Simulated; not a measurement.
# NaZn63S64 at 3 levels of theory: results, times and hardware

The system is a supercell of composition NaZn63S64. A run at the HSE06 level (128 atoms, 1×1×1 shifted k mesh) took 7.7 min, on one NVIDIA H100 GPU and 4 threads of an AMD EPYC 7R13 (Zen 3), building on an earlier run. Every run below took under ten minutes.

Cell: 128 atoms, edges of 15.397 Å, angles of 60°, 20.16 Å³ per atom. Single points with forces, run with an electronic-structure code. Settings: a 1×1×1 shifted k mesh; spin-polarised; total moment held. Each run used one NVIDIA H100 GPU and 4 threads of an AMD EPYC 7R13 (Zen 3).

| Method | Basis | Gap (eV) | Largest force (eV/Å) | Net moment (μB) | Wall time | Notes |
| --- | --- | --- | --- | --- | --- | --- |
| PBE | PAW (an earlier set), 420 eV | none | 0.039 | 1.00 | 15 s | started from an earlier run |
| r²SCAN | PAW (an earlier set), 500 eV | none | 0.075 | 1.00 | 22 s |  |
| HSE06 | PAW (an earlier set), 420 eV | – | 0.106 | – | 7.7 min | started from an earlier run; also populations, field gradients and analysis of states |

No ratio to PBE is drawn for r²SCAN or HSE06, since the runs differ in settings. At one k point in this cell, the results of HSE06 may be off.

Each time is the wall time of a single run on a host shared with other jobs, which makes it rough. Other jobs may have used the GPU too. The times of the program are those of a development build of December 2026. With spin, its times can include a search for a lower state. The 1×1×1 mesh is coarse, and a denser one would cost more. Results belong to these settings; their convergence is not shown here.
